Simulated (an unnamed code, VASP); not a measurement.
# What PBE and r²SCAN cost for K3NaBe2F8

The system is a crystal of composition K3NaBe2F8. A run at the r²SCAN level (14 atoms, 5×5×4 k mesh) took 14 min in VASP, with 1 MPI rank on an Intel Xeon Platinum 8259CL (Cascade Lake).

Starting cell: 14 atoms, space group P-3m1, edges of 5.676, 5.676 and 7.364 Å, angles of 90°, 90° and 120°, 14.68 Å³ per atom. Relaxation of the atoms, computed with the unnamed code. Further output: populations and field gradients. Settings: plane waves to 420 eV with PAW; a 5×5×4 k mesh; no spin polarisation; PBE. Result: gap 6.73 eV.

Cell: 14 atoms, space group P-3m1, edges of 5.676, 5.676 and 7.364 Å, angles of 90°, 90° and 120°, 14.68 Å³ per atom. Single point with forces, stress and field gradients, run with VASP 6.6.1. Settings: plane waves to 520 eV with PAW (Be, F, K_sv, Na_pv); a 5×5×4 k mesh; no spin polarisation. r²SCAN took 14 min with 1 MPI rank on an Intel Xeon Platinum 8259CL (Cascade Lake). Result: gap 7.56 eV, pressure −2.7 GPa, largest force 0.155 eV/Å.

The time of r²SCAN includes a first step with PBE, which took 2.9 min.

Each step of the r²SCAN run was launched with `mpirun -np 1 vasp_std > vasp.out`.

Times are wall-clock times, each measured once on a shared host, where other jobs can slow it. The unnamed code was a development build of December 2026. Gaps are read on the k mesh, which can miss the band edges. The results hold for the settings shown, and need not be converged.
